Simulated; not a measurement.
Timings for Nb16O: PBE, r²SCAN and more

The system is a supercell of composition Nb16O. A run at the r²SCAN level (17 atoms, 3×3×3 k mesh) needed 8.1 s, on one NVIDIA H100 GPU and 2 threads of an AMD EPYC 7R13 (Zen 3).

Cell: 17 atoms, edges of 6.617 Å, angles of 90°, 17.04 Å³ per atom. Single points with forces, computed with an electronic-structure code. Settings: no spin polarisation. Each run used one NVIDIA H100 GPU and 2 threads of an AMD EPYC 7R13 (Zen 3).

Method  Basis                         k mesh  Gap (eV)  Largest force (eV/Å)  Wall time
PBE     PAW (an earlier set), 420 eV  5×5×5   none      0.151                 13 s
PBEsol  PAW (an earlier set), 420 eV  3×3×3   none      0.160                 16 s
r²SCAN  PAW (an earlier set), 500 eV  3×3×3   none      0.067                 8.1 s

No ratio to PBE is drawn for r²SCAN, since the runs differ in settings.

Another structure of this composition, at the start: 17 atoms, edges of 6.600 Å, angles of 90°, 16.91 Å³ per atom. Relaxation of the atoms, run with an electronic-structure code. Settings: plane waves to 500 eV with PAW; a 2×2×2 k mesh; no spin polarisation. r²SCAN took 43 s on 4 threads of an Intel Xeon Platinum 8488C (Sapphire Rapids). Result: no gap.

The r²SCAN (relaxation) run was launched with:
    dft run input.yaml --threads 4 --pin off --max-ram 10240MiB --backend cpu --events-out ev --progress --plain --runs-dir out

Each time is the wall time of a single run on a host shared with other jobs, which makes it rough. Other jobs may have used the GPU too. The program was a development build of December 2026, and later builds may differ in speed. The 2×2×2 mesh is coarse, and a denser one would cost more. Results belong to these settings; their convergence is not shown here.
